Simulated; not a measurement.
# What PBE0 and CCSD(T) cost for C2H4ClKSi

C2H4ClKSi has 9 atoms, and is taken here as neutral and with spin multiplicity 1. A run at the CCSD(T)/def2-SVP level (108 basis functions) needed 16 s, on 2 threads of an Intel Xeon at 2.5 GHz (Skylake/Cascade Lake).

Neighbour distances include: K–Cl 2.91 Å, K–Si 3.31 Å, Si–Cl 2.28 Å, K–C 2.96 to 3.15 Å. Single points, computed with an electronic-structure code. Hardware for each run: 2 threads of an Intel Xeon at 2.5 GHz (Skylake/Cascade Lake).
- PBE0 (def2-TZVPD, 235 functions; also forces): 21 s; energy −1427.78534 hartree, HOMO–LUMO gap 3.68 eV, dipole 9.49 D
- MP2 (def2-TZVPP, 235 functions; 17 frozen orbitals): 14 s; energy −1426.54285 hartree, correlation energy −0.80723 hartree
- CCSD(T) (def2-SVP, 108 functions; 17 frozen orbitals): 16 s; energy −1425.93912 hartree, correlation energy −0.62145 hartree

No ratio to PBE0/def2-TZVPD is drawn for MP2/def2-TZVPP or CCSD(T)/def2-SVP, since the runs differ in settings.

The CCSD(T)/def2-SVP run was launched with `dft run input.yaml --threads 2 --pin off --max-ram 4350MiB --events-out events.jsonl --progress --plain --runs-dir runs`.

Each time is the wall time of a single run on a shared host, where other jobs can slow it. The program was a development build of December 2026, and later builds may differ in speed. Unless noted, its times include a search for a lower state from other starts. The results hold for the settings shown, and need not be converged.
